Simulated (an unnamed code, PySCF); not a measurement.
# Timings for C13H12: CCSD(T) and more

C13H12 (SMILES Cc1ccccc1-c1ccccc1) has 25 atoms, and is taken here as neutral and with spin multiplicity 1. A run at the CCSD(T)/def2-TZVPP level (571 basis functions) took 3.1 min in the unnamed code, on one NVIDIA H100 GPU and 4 threads of an AMD EPYC 7R13 (Zen 3).

Neighbour distances: C–C 1.38 to 1.50 Å, C–H 1.08 to 1.09 Å. Single points, computed with the unnamed code. Hardware for each run: one NVIDIA H100 GPU and 4 threads of an AMD EPYC 7R13 (Zen 3).

| Method | Basis | Energy (hartree) | Correlation energy (hartree) | HOMO–LUMO gap (eV) | Dipole (D) | Wall time | Notes |
| --- | --- | --- | --- | --- | --- | --- | --- |
| BLYP-D4 | def2-TZVPP (571 functions) | −502.63347 | – | 4.16 | – | 3.9 s |  |
| revPBE-D4 | def2-TZVPP (571 functions) | −502.74675 | – | 4.19 | – | 3.8 s |  |
| B97M-V | def2-TZVPP (571 functions) | −502.83876 | – | 4.52 | – | 3.6 s |  |
| r²SCAN-D4 | def2-TZVPP (571 functions) | −502.51132 | – | 4.48 | 0.40 | 5.5 s | also forces |
| HSE06-D4 | def2-TZVPP (571 functions) | −502.18471 | – | 5.19 | – | 5.5 s |  |
| PBE0-D4 | def2-TZVPP (571 functions) | −502.21547 | – | 5.94 | – | 2.6 s |  |
| r²SCAN0-D4 | def2-TZVPP (571 functions) | −502.46021 | – | 6.12 | – | 5.5 s |  |
| B2PLYP | def2-TZVPP (571 functions) | −502.34819 | – | – | – | 8.0 s | 13 frozen orbitals |
| MP2 | def2-QZVPP (1101 functions) | −501.67168 | −2.19168 | – | – | 20 s | 13 frozen orbitals |
| RPA@PBE | def2-TZVPP (571 functions) | −502.61355 | −3.26208 | – | – | 9.0 s | 13 frozen orbitals |
| CCSD(T) | def2-TZVPP (571 functions) | −501.67753 | −2.21802 | – | – | 3.1 min | 13 frozen orbitals |

No ratio to BLYP-D4/def2-TZVPP is drawn for the higher levels, because of different settings or a GPU on a shared host.

Another geometry was used too. Neighbour distances: C–C 1.39 to 1.50 Å, C–H 1.09 to 1.10 Å. NMR calculations, computed with PySCF 2.14.0 (with in-house routines). Settings: pcSseg-1 (281 functions); density fitting. Each run used 2 threads of an Intel Xeon Platinum 8488C (Sapphire Rapids).

| Method | Mean C shielding (ppm) | Mean H shielding (ppm) | HOMO–LUMO gap (eV) | Notes |
| --- | --- | --- | --- | --- |
| PBE | 53.9 | 25.15 | 4.17 |  |
| PBE0 | 56.1 | 25.12 | 5.95 | also field gradients and fields on a grid |

The CCSD(T)/def2-TZVPP run was launched with `dft run in.yaml --threads 4 --pin off --events-out ev --progress --plain --max-ram 46080MiB --backend cuda --devices 0, --max-vram 37GiB`.

Each time is the wall time of a single run on a shared host, where other jobs can slow it. Other jobs may have used the GPU too. The unnamed code was a development build of December 2026, and later builds may differ in speed. Unless noted, its times include a search for a lower state from other starts. Results belong to these settings; their convergence is not shown here.
